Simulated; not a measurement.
What PBE and r²SCAN cost for KRuO3

The system is a crystal of composition KRuO3. A run at the r²SCAN level (5 atoms, 10×10×10 k mesh) took 3.1 min, on 1 thread of an Intel Xeon at 2.5 GHz (Skylake/Cascade Lake). Every run below took under five minutes.

Cell: 5 atoms, space group Pm-3m, edges of 3.908 Å, angles of 90°, 11.94 Å³ per atom. Single points with forces, stress, bands on a path, DOS, Bader charges and populations, run with an electronic-structure code. Settings: a 10×10×10 k mesh. Each one ran with 1 thread of an Intel Xeon at 2.5 GHz (Skylake/Cascade Lake).

Method  Basis        Gap (eV)  Pressure (GPa)  Net moment (μB)  Wall time  Notes
PBE     PAW, 420 eV  none      0.0             –                82 s       no spin polarisation; started from an earlier run; also fields on a grid
PBEsol  PAW, 420 eV  none      −7.0            –                91 s       no spin polarisation
r²SCAN  PAW, 500 eV  none      −3.8            1.72             3.1 min    spin-polarised; also fields on a grid

No ratio to PBE is drawn for r²SCAN, since the runs differ in settings.

The r²SCAN run was launched with:
    dft run input.yaml --threads 1 --pin off --max-ram 2560MiB --backend cpu --events-out ev --progress --plain --runs-dir out

Times are wall-clock times, each measured once on a host shared with other jobs, which makes it rough. The program was a development build of December 2026, and later builds may differ in speed. With spin, its times can include a search for a lower state. Some runs may not have reached the lowest state. The results hold for the settings shown, and need not be converged.
